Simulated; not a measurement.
# Timings for CH4OSi2: PBE, CCSD(T) and more

CH4OSi2 has 8 atoms, and is taken here as neutral and with spin multiplicity 1. A run at the CCSD(T)/def2-TZVPP level (202 basis functions) finished in 61 s, on 2 threads of an Arm Neoverse V2. Every run below took under five minutes.

Neighbour distances include: Si–O 1.67 Å, Si–C 1.70 Å, C–O 1.34 Å, Si–H 1.48 to 1.49 Å. Single points, computed with an electronic-structure code. Settings: def2-TZVPP (202 functions). Each one ran with 2 threads of an Arm Neoverse V2.

| Method | Energy (hartree) | Correlation energy (hartree) | HOMO–LUMO gap (eV) | Wall time | Notes |
| --- | --- | --- | --- | --- | --- |
| PBE-D4 | −694.28450 | – | – | 2.4 s |  |
| r²SCAN-D4 | −694.59314 | – | – | 4.9 s |  |
| B3LYP-D4 | −694.76695 | – | – | 2.8 s |  |
| PBE0-D4 | −694.33736 | – | 3.83 | 3.3 s |  |
| ωB97M-V | −694.62908 | – | – | 11 s |  |
| CCSD(T) | −693.60138 | −0.68613 | – | 61 s | 12 frozen orbitals |

With matching settings and hardware, r²SCAN-D4 took about 2.1 times as long as PBE-D4, ωB97M-V about 4.5 times and CCSD(T) about 26 times.

The CCSD(T) run was launched with `dft run in.yaml --threads 2 --pin off --events-out ev --progress --plain --max-ram 4352MiB`.

Each time is the wall time of a single run on a shared host, where other jobs can slow it. The program was a development build of December 2026, and later builds may differ in speed. Unless noted, its times include a search for a lower state from other starts. Results belong to these settings; their convergence is not shown here.
